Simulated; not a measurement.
# CH2BNSe: results and run times by method

CH2BNSe has 6 atoms, and is taken here as neutral and with spin multiplicity 1. A run at the CCSD(T)/def2-TZVPP level (169 basis functions) finished in 48 s, on 2 threads of an Arm Neoverse V2. Every run below took under a minute.

Neighbour distances include: C–Se 1.76 Å, B–N 1.24 Å, B–C 1.51 Å, N–H 0.99 Å. Single points, run with an electronic-structure code. Settings: def2-TZVPP (169 functions). Each run used 2 threads of an Arm Neoverse V2.
- PBE-D4: 1.8 s; energy −2519.98145 hartree
- r²SCAN-D4: 3.2 s; energy −2520.40629 hartree
- B3LYP-D4: 2.6 s; energy −2520.54000 hartree
- PBE0-D4: 2.2 s; energy −2520.05811 hartree, HOMO–LUMO gap 3.16 eV
- ωB97M-V: 6.5 s; energy −2520.31005 hartree
- CCSD(T) (12 frozen orbitals): 48 s; energy −2518.79607 hartree, correlation energy −0.76722 hartree

With matching settings and hardware, r²SCAN-D4 took about 1.8 times as long as PBE-D4, ωB97M-V about 3.6 times and CCSD(T) about 26 times.

The CCSD(T) run was launched with `dft run in.yaml --threads 2 --pin off --events-out ev --progress --plain --max-ram 4352MiB`.

Times are wall-clock times, each measured once on a shared host, where other jobs can slow it. The times of the program are those of a development build of December 2026. Unless noted, its times include a search for a lower state from other starts. The results hold for the settings shown, and need not be converged.
